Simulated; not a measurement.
# How long does r²SCAN take for CH6InSi2?

CH6InSi2 has 10 atoms, and is taken here with a charge of +1 and with spin multiplicity 1. A run at the r²SCAN-D4/def2-SVP level (106 basis functions) finished in 2.5 s, on 2 threads of an Intel Xeon Platinum 8259CL (Cascade Lake). Every run below took under ten seconds.

Neighbour distances: Si–Si 2.26 Å, Si–C 2.00 Å, Si–H 1.47 to 1.51 Å, C–H 1.09 to 1.10 Å. No bond of normal length joins CH6Si2 and In, which come within 2.67 Å. Single points, run with an electronic-structure code. Hardware for each run: 2 threads of an Intel Xeon Platinum 8259CL (Cascade Lake).

| Method | Basis | Energy (hartree) | HOMO–LUMO gap (eV) | Wall time | Notes |
| --- | --- | --- | --- | --- | --- |
| r²SCAN-D4 | def2-SVP (106 functions) | −810.29145 | 1.45 | 2.5 s | no search from other starts; core potential |
| HF | STO-3G (56 functions) | −6294.70823 | – | 0.77 s |  |

No cost ratio is given, since the runs differ in settings.

The r²SCAN-D4/def2-SVP run was launched with `dft run input.yaml --threads 2 --pin off --max-ram 4350MiB --events-out events.jsonl --progress --plain --runs-dir runs`.

Times are wall-clock times, each measured once on a shared host, where other jobs can slow it. The program was a development build of December 2026, and later builds may differ in speed. Unless noted, its times include a search for a lower state from other starts. Results belong to these settings; their convergence is not shown here.
